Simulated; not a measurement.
# What PBE and CCSD(T) cost for Sn2Ge

Sn2Ge has 3 atoms, and is taken here with a charge of +1 and with spin multiplicity 2. A run at the CCSD(T)/def2-SVP level (84 basis functions) finished in 7.5 s, on 4 threads of an Arm Neoverse V2, building on an earlier run. Every run below took under a minute.

Neighbour distances: Sn–Ge 2.57 to 2.58 Å. Single points, run with an electronic-structure code. Settings: unrestricted; no search from other starts; core potential; started from an earlier run. Each run used 4 threads of an Arm Neoverse V2.

| Method | Basis | Energy (hartree) | Correlation energy (hartree) | Wall time | Notes |
| --- | --- | --- | --- | --- | --- |
| BLYP-D4 | def2-TZVP (148 functions) | −2505.36502 | – | 2.8 s |  |
| PBE-D4 | def2-TZVP (148 functions) | −2505.07151 | – | 2.8 s | also forces |
| B97M-V | def2-TZVP (148 functions) | −2504.96901 | – | 11 s |  |
| r²SCAN-D4 | def2-TZVP (148 functions) | −2505.51764 | – | 8.0 s |  |
| BHLYP-D4 | def2-TZVP (148 functions) | −2505.21936 | – | 6.0 s |  |
| LC-ωPBE | def2-TZVP (148 functions) | −2505.10104 | – | 8.0 s |  |
| PBE0-D4 | def2-TZVP (148 functions) | −2505.12383 | – | 5.5 s |  |
| MP2 | def2-TZVP (148 functions) | −2502.64463 | −0.78912 | 7.5 s | 17 frozen orbitals |
| RPA@PBE | def2-TZVP (148 functions) | −2502.92436 | −1.12877 | 4.7 s | 17 frozen orbitals |
| CCSD(T) | def2-SVP (84 functions) | −2501.97644 | −0.39828 | 7.5 s | 17 frozen orbitals |

No ratio to PBE-D4/def2-TZVP is drawn for the higher levels, since the runs differ in settings. ⟨S²⟩ of the unrestricted determinant reaches 1.22, against 0.75 for a pure spin state.

The CCSD(T)/def2-SVP run was launched with `dft run in.yaml --threads 4 --pin off --events-out ev --progress --plain --max-ram 3916MiB`.

Times are wall-clock times, each measured once on a host shared with other jobs, which makes it rough. The program was a development build of December 2026, and later builds may differ in speed. Results belong to these settings; their convergence is not shown here.
